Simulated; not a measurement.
# The cost of calculations on C2H3Al2

C2H3Al2 (SMILES [AlH2][C]1=[CH][Al]1) has 7 atoms, and is taken here as neutral and with spin multiplicity 2. A run at the CCSD(T)/def2-SVP level (79 basis functions) took 11 s, on 1 thread of an Intel Xeon Platinum 8259CL (Cascade Lake). Every run below took under a minute.

Neighbour distances: Al–C 1.94 to 2.29 Å, C–C 1.26 Å, Al–H 1.58 Å, C–H 1.09 Å. Single points, computed with an electronic-structure code. Settings: unrestricted. Hardware for each run: 1 thread of an Intel Xeon Platinum 8259CL (Cascade Lake).

| Method | Basis | Energy (hartree) | Correlation energy (hartree) | Dipole (D) | Wall time | Notes |
| --- | --- | --- | --- | --- | --- | --- |
| PBE0 | def2-TZVPD (187 functions) | −562.49195 | – | 1.95 | 19 s | also forces |
| MP2 | def2-TZVPP (188 functions) | −561.71279 | −0.44156 | – | 24 s | 12 frozen orbitals |
| CCSD(T) | def2-SVP (79 functions) | −561.43240 | −0.42068 | – | 11 s | 12 frozen orbitals |

No ratio to PBE0/def2-TZVPD is drawn for MP2/def2-TZVPP or CCSD(T)/def2-SVP, since the runs differ in settings.

The CCSD(T)/def2-SVP run was launched with `dft run input.yaml --threads 1 --pin off --max-ram 2610MiB --events-out events.jsonl --progress --plain --runs-dir runs`.

Each time is the wall time of a single run on a host shared with other jobs, which makes it rough. The program was a development build of December 2026, and later builds may differ in speed. Unless noted, its times include a search for a lower state from other starts. The results hold for the settings shown, and need not be converged.
